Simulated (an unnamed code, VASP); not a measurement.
# AuAlCl4: results and run times by method

The system is a crystal of composition AuAlCl4. A relaxation of cell and atoms at the r²SCAN+rVV10 level (6 atoms, 6×6×6 k mesh) needed 4.2 min in the unnamed code, on 2 threads of an AMD EPYC (Zen 3).

Starting cell: 6 atoms, space group I-4, edges of 6.436 Å, angles of 127.9°, 127.9° and 76.9°, 26.89 Å³ per atom. Relaxation of cell and atoms, computed with the unnamed code. Settings: plane waves to 500 eV with PAW; a 6×6×6 k mesh; no spin polarisation. r²SCAN+rVV10 took 4.2 min on 2 threads of an AMD EPYC (Zen 3). Result: relaxed volume 25.74 Å³/atom, gap 2.72 eV.

The cell is the same as at the start above. Single point with forces, stress and fields on a grid, run with VASP 6.6.1. Settings: plane waves to 500 eV with PAW (Al, Au, Cl); a 6×6×6 k mesh; no spin polarisation. PBEsol result: gap 2.35 eV, pressure −0.1 GPa, largest force 0.011 eV/Å.

The r²SCAN+rVV10 run was launched with `dft run input.yaml --threads 2 --pin off --max-ram 2211MiB --backend cpu --events-out ev --progress --plain --runs-dir out`.

Each time is the wall time of a single run on a host shared with other jobs, which makes it rough. The times of the unnamed code are those of a development build of December 2026. Gaps are read on the k mesh, which can miss the band edges. The results hold for the settings shown, and need not be converged.
